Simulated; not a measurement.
# How long does PBE0 take for C4H5FOS?

C4H5FOS (SMILES O=C1CSC(F)C1) has 12 atoms, and is taken here as neutral and with spin multiplicity 3, which need not be its ground state. A run at the PBE0/def2-SVPD level (193 basis functions) finished in 12 s, on 2 threads of an Intel Xeon at 2.7 GHz. Every run below took under a minute.

Neighbour distances include: C–S 1.81 to 1.82 Å, C–F 1.37 Å, C–O 1.20 Å, C–C 1.51 to 1.53 Å. Single point, computed with an electronic-structure code. Settings: def2-SVPD (193 functions); unrestricted. PBE0 took 12 s on 2 threads of an Intel Xeon at 2.7 GHz. Result: energy −727.71346 hartree.

Another geometry was used too. Neighbour distances include: C–S 1.81 to 1.82 Å, C–F 1.37 Å, C–O 1.20 Å, C–C 1.51 to 1.52 Å. Single point, computed with an electronic-structure code. Settings: def2-SVP (127 functions); unrestricted; no search from other starts. r²SCAN-D4 took 5.4 s on 2 threads of an Intel Xeon at 2.7 GHz. Result: energy −727.98193 hartree.

The PBE0/def2-SVPD run was launched with `dft run input.yaml --threads 2 --pin off --max-ram 4350MiB --events-out events.jsonl --progress --plain --runs-dir runs`.

Times are wall-clock times, each measured once on a host shared with other jobs, which makes it rough. The times of the program are those of a development build of December 2026. Unless noted, its times include a search for a lower state from other starts. Results belong to these settings; their convergence is not shown here.
